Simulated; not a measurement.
# Si2H3OCl2F: results and run times by method

Si2H3OCl2F (SMILES F[Si](Cl)(Cl)O[SiH3]) has 9 atoms, and is taken here as neutral and with spin multiplicity 1. A run at the CCSD(T)/def2-TZVPP level (272 basis functions) needed 4.4 min, on 4 threads of an Arm Neoverse V1. Every run below took under five minutes.

Neighbour distances: Si–Cl 2.02 Å, Si–F 1.57 Å, Si–O 1.59 to 1.65 Å, Si–H 1.48 Å. Single points, computed with an electronic-structure code. Hardware for each run: 4 threads of an Arm Neoverse V1.

| Method | Basis | Energy (hartree) | Correlation energy (hartree) | HOMO–LUMO gap (eV) | Dipole (D) | Wall time | Notes |
| --- | --- | --- | --- | --- | --- | --- | --- |
| LDA | def2-TZVPP (272 functions) | −1670.18436 | – | 6.58 | – | 1.8 s |  |
| BLYP-D4 | def2-TZVPP (272 functions) | −1676.64145 | – | 6.74 | – | 2.8 s |  |
| B97M-V | def2-TZVPP (272 functions) | −1676.21592 | – | 7.45 | – | 11 s |  |
| r²SCAN-D4 | def2-TZVPP (272 functions) | −1676.47413 | – | 7.57 | 1.71 | 7.0 s | also forces |
| HSE06-D4 | def2-TZVPP (272 functions) | −1675.90510 | – | 8.33 | – | 5.5 s |  |
| PBE0-D4 | def2-TZVPP (272 functions) | −1675.94137 | – | 9.11 | – | 5.0 s |  |
| r²SCANh-D4 | def2-TZVPP (272 functions) | −1676.45928 | – | 8.40 | – | 8.0 s |  |
| PBE-QIDH | def2-TZVPP (272 functions) | −1675.58496 | – | – | – | 7.5 s | 22 frozen orbitals |
| MP2 | def2-QZVPP (484 functions) | −1674.57992 | −1.19171 | – | – | 25 s | 22 frozen orbitals |
| RPA@PBE | def2-TZVPP (272 functions) | −1675.00828 | −1.75538 | – | – | 6.5 s | 22 frozen orbitals |
| CCSD(T) | def2-TZVPP (272 functions) | −1674.51797 | −1.18321 | – | – | 4.4 min | 22 frozen orbitals |

On like hardware and at like settings, PBE-QIDH/def2-TZVPP took about 4.3 times as long as LDA/def2-TZVPP, RPA@PBE/def2-TZVPP about 3.7 times and CCSD(T)/def2-TZVPP about 150 times. No ratio to LDA/def2-TZVPP is drawn for r²SCAN-D4/def2-TZVPP or MP2/def2-QZVPP, since the runs differ in settings.

The CCSD(T)/def2-TZVPP run was launched with `dft run in.yaml --threads 4 --pin off --events-out ev --progress --plain --max-ram 10444MiB`.

Times are wall-clock times, each measured once on a host shared with other jobs, which makes it rough. The program was a development build of December 2026, and later builds may differ in speed. Unless noted, its times include a search for a lower state from other starts. The results hold for the settings shown, and need not be converged.
